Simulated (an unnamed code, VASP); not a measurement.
# How long does B3LYP take for Pt?

The system is a crystal of composition Pt. A relaxation of cell and atoms at the B3LYP level (1 atom, 6×6×6 k mesh) took 55 min in VASP, with 1 MPI rank on an Intel Xeon Platinum 8488C (Sapphire Rapids).

Starting cell: 1 atom, space group Fm-3m, edges of 2.773 Å, angles of 60°, 15.08 Å³ per atom. Relaxations of cell and atoms, computed with VASP 6.6.1.

| Method | Basis | k mesh | Relaxed volume (Å³/atom) | Gap (eV) | Wall time | Hardware | Notes |
| --- | --- | --- | --- | --- | --- | --- | --- |
| PBE | PAW (Pt), 600 eV | 16×16×16 | 15.61 | none | 19 s | 1 MPI rank, Intel Xeon 6975P-C (Granite Rapids) | no spin polarisation |
| RPBE | PAW (Pt), 600 eV | 16×16×16 | 15.87 | none | 20 s | 1 MPI rank, Intel Xeon 6975P-C (Granite Rapids) | no spin polarisation |
| r²SCAN+rVV10 | PAW (Pt), 600 eV | 16×16×16 | 15.22 | none | 1.7 min | 1 MPI rank, Intel Xeon 6975P-C (Granite Rapids) | no spin polarisation |
| r²SCAN-D3(BJ)+SOC | PAW (Pt), 600 eV | 12×12×12 | 15.15 | – | 7.1 min | 1 × NVIDIA H100 + 1 MPI rank, AMD EPYC 7R13 (Zen 3) | noncollinear spin; also populations |
| HF | PAW (Pt), 500 eV | 6×6×6 | 15.59 | none | 28 min | 1 MPI rank, AMD EPYC (Zen 5) | no spin polarisation |
| B3LYP | PAW (Pt), 600 eV | 6×6×6 | 15.99 | none | 55 min | 1 MPI rank, Intel Xeon Platinum 8488C (Sapphire Rapids) | no spin polarisation |
| HSE06 | PAW (Pt), 500 eV | 6×6×6 | 14.97 | none | 19 min | 1 MPI rank, Intel Xeon Platinum 8375C (Ice Lake) | no spin polarisation |
| PBE0 | PAW (Pt), 600 eV | 6×6×6 | 14.97 | none | 42 min | 1 MPI rank, Intel Xeon 6975P-C (Granite Rapids) | PRECFOCK = Fast; no spin polarisation |

No ratio to PBE is drawn for the higher levels, because of different hardware or settings or possibly different numbers of steps. The cell relaxes to 15.22 Å³ per atom with r²SCAN+rVV10, against 15.61 with PBE. The times of r²SCAN-D3(BJ)+SOC, B3LYP and PBE0 include a first step with PBE, which took 85 s, 4.1 s and 3.7 s. The times of HF and HSE06 include a first relaxation with PBE, which took 5.8 s and 5.6 s.

The cell is the same as at the start above. Single points with forces and stress, computed with the unnamed code. Settings: no spin polarisation.

| Method | Basis | k mesh | Gap (eV) | Pressure (GPa) | Notes |
| --- | --- | --- | --- | --- | --- |
| PBE | PAW, 420 eV | 6×6×6 | none | 7.4 |  |
| r²SCAN | PAW, 500 eV | 12×12×12 | none | 4.1 | also fields on a grid |
| HF | PAW, 420 eV | 6×6×6 | none | 9.9 |  |
| PBE0 | PAW, 420 eV | 6×6×6 | none | −2.2 | also fields on a grid |
| PBE0 | PAW, 420 eV | 8×8×8 | none | 0.0 |  |

No ratio to PBE is drawn for r²SCAN, PBE0 (CPU) or PBE0 (GPU), since the runs differ in hardware and settings.

Each step of the B3LYP run was launched with `mpirun -np 1 vasp_std > vasp.out`.

Times are wall-clock times, each measured once on a shared host, where other jobs can slow it. Other jobs may have used the GPU too. The 6×6×6 mesh is coarse, and a denser one would cost more. Results belong to these settings; their convergence is not shown here.
